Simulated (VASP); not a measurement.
# Si24H11O at 2 levels of theory: results, times and hardware

The system is a slab of composition Si24H11O. A run at the r²SCAN-D3(BJ) level (36 atoms, 1×2×1 k mesh) needed 16 min in VASP, on one NVIDIA H100 GPU and 4 MPI ranks on an AMD EPYC 7R13 (Zen 3).

Cell: 36 atoms, edges of 11.519, 7.679 and 18.869 Å, angles of 90°, 90° and 60°. Single point with forces, stress and populations, run with VASP 6.6.1. Settings: plane waves to 580 eV with PAW (H, O, Si); a 1×2×1 k mesh; spin-polarised. r²SCAN-D3(BJ) took 16 min on one NVIDIA H100 GPU and 4 MPI ranks on an AMD EPYC 7R13 (Zen 3). Result: gap 1.13 eV, largest force 0.188 eV/Å, net moment 1.00 μB.

The time of r²SCAN-D3(BJ) includes a first step with PBE, which took 9.1 min. A busy host probably lengthened the run of r²SCAN-D3(BJ).

Another structure of this composition: 36 atoms, edges of 11.519, 7.679 and 19.869 Å, angles of 90°, 90° and 60°. Single point with forces, stress and populations, run with VASP 6.6.1. Settings: plane waves to 520 eV with PAW (H, O, Si); a 1×2×1 k mesh; spin-polarised. PBE took 35 min with 1 MPI rank on an Intel Xeon. Result: no gap, largest force 2.796 eV/Å.

The forces show that the atoms are well away from equilibrium.

Each step of the r²SCAN-D3(BJ) run was launched with `mpirun -np 4 vasp_std > vasp.out`.

Times are wall-clock times, each measured once on a shared host, where other jobs can slow it. Other jobs may have used the GPU too. Gaps lie between the cell's highest filled and lowest empty level on the k mesh. The 1×2×1 mesh is coarse, and a denser one would cost more. Results belong to these settings; their convergence is not shown here.
